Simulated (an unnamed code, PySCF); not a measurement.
# C4H11PSi: results and run times by method

C4H11PSi (SMILES CCC1CP1[SiH3]) has 17 atoms, and is taken here as neutral and with spin multiplicity 1.

Neighbour distances include: Si–P 2.24 Å, C–P 1.85 to 1.86 Å, C–C 1.50 to 1.53 Å, Si–H 1.46 to 1.47 Å. Single points, computed with the unnamed code. Each run used 4 threads of an Arm Neoverse V1.

| Method | Basis | Energy (hartree) | Wall time | Notes |
| --- | --- | --- | --- | --- |
| r²SCAN-D4 | def2-SVP (147 functions) | −789.40231 | 2.0 s | no search from other starts |
| HF | STO-3G (49 functions) | −778.54169 | 0.20 s |  |

No cost ratio is given, since the runs differ in settings.

Another geometry was used too. Neighbour distances include: Si–P 2.27 Å, C–P 1.88 Å, C–C 1.49 to 1.52 Å, Si–H 1.50 Å. NMR calculation, computed with PySCF 2.14.0 (with in-house routines). Settings: pcSseg-1 (171 functions); density fitting; continuum solvent, dichloromethane; PBE0. Result: mean C shielding 160.3 ppm, mean H shielding 29.18 ppm, HOMO–LUMO gap 7.06 eV.

The r²SCAN-D4/def2-SVP run was launched with `dft run input.yaml --threads 4 --pin off --max-ram 7830MiB --events-out events.jsonl --progress --plain --runs-dir runs`.

Each time is the wall time of a single run on a shared host, where other jobs can slow it. The unnamed code was a development build of December 2026, and later builds may differ in speed. Unless noted, its times include a search for a lower state from other starts. Results belong to these settings; their convergence is not shown here.
